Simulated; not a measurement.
# Timings for CH7F2PSi2: r²SCAN, CCSD(T) and more

CH7F2PSi2 (SMILES FC([SiH3])[SiH](F)P) has 13 atoms, and is taken here as neutral and with spin multiplicity 1. A run at the CCSD(T)/def2-SVP level (131 basis functions) needed 13 s, on 4 threads of an Arm Neoverse V1. Every run below took under a minute.

Neighbour distances include: Si–P 2.25 Å, Si–F 1.63 Å, Si–C 1.89 to 1.90 Å, C–F 1.40 Å. Single points, computed with an electronic-structure code. Each one ran with 4 threads of an Arm Neoverse V1.
- MP2 (def2-TZVPP, 317 functions; 18 frozen orbitals): 6.9 s; energy −1160.68446 hartree, correlation energy −1.07038 hartree
- CCSD(T) (def2-SVP, 131 functions; 18 frozen orbitals): 13 s; energy −1159.89892 hartree, correlation energy −0.91442 hartree

No ratio is drawn from the two times, since the runs differ in settings.

Another geometry was used too. Neighbour distances include: Si–P 2.23 Å, Si–F 1.62 Å, Si–C 1.91 to 1.92 Å, C–F 1.40 Å. Single point, run with an electronic-structure code. Settings: def2-SVP (131 functions); no search from other starts. r²SCAN-D4 took 1.8 s on 4 threads of an Arm Neoverse V1. Result: energy −1161.71381 hartree.

The CCSD(T)/def2-SVP run was launched with `dft run input.yaml --threads 4 --pin off --max-ram 7830MiB --events-out events.jsonl --progress --plain --runs-dir runs`.

Times are wall-clock times, each measured once on a shared host, where other jobs can slow it. The times of the program are those of a development build of December 2026. Unless noted, its times include a search for a lower state from other starts. The results hold for the settings shown, and need not be converged.
